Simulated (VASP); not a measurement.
# Sr2Fe2S2OF2: results and run times by method

The system is a crystal of composition Sr2Fe2S2OF2. A run at the r²SCAN+U level (9 atoms, 8×8×8 k mesh) needed 73 min in VASP, with 1 MPI rank on an Intel Xeon (Emerald Rapids).

Cell: 9 atoms, space group I4/mmm, edges of 9.442 Å, angles of 155.3°, 155.3° and 35.2°, 16.32 Å³ per atom. Single points with forces and stress, run with VASP 6.6.1.
- PBE+U (plane waves to 600 eV with PAW (F, Fe, O, S, Sr_sv); 5×5×5 mesh; U = 4 eV on Fe; spin-polarised; also populations): 31 min with 1 MPI rank on an Intel Xeon Platinum 8375C (Ice Lake); gap 1.12 eV, pressure 3.1 GPa, largest force 0.123 eV/Å, net moment 8.00 μB
- PBEsol (plane waves to 600 eV with PAW (F, Fe, O, S, Sr_sv); 9×9×9 mesh; no spin polarisation): 47 min with 1 MPI rank on an Intel Xeon; no gap, pressure −12.1 GPa, largest force 1.760 eV/Å
- r²SCAN+U (plane waves to 520 eV with PAW (F, Fe, O, S, Sr_sv); 8×8×8 mesh; U = 3.1 eV on Fe; no spin polarisation; also fields on a grid): 73 min with 1 MPI rank on an Intel Xeon (Emerald Rapids); gap 1.61 eV, pressure −5.2 GPa, largest force 1.015 eV/Å

No ratio to PBE+U is drawn for r²SCAN+U, since the runs differ in hardware and settings. The time of r²SCAN+U includes a first step with PBE, which took 17 min.

Each step of the r²SCAN+U run was launched with `mpirun -np 1 vasp_std > vasp.out`.

Each time is the wall time of a single run on a shared host, where other jobs can slow it. Gaps are read on the k mesh, which can miss the band edges. Results belong to these settings; their convergence is not shown here.
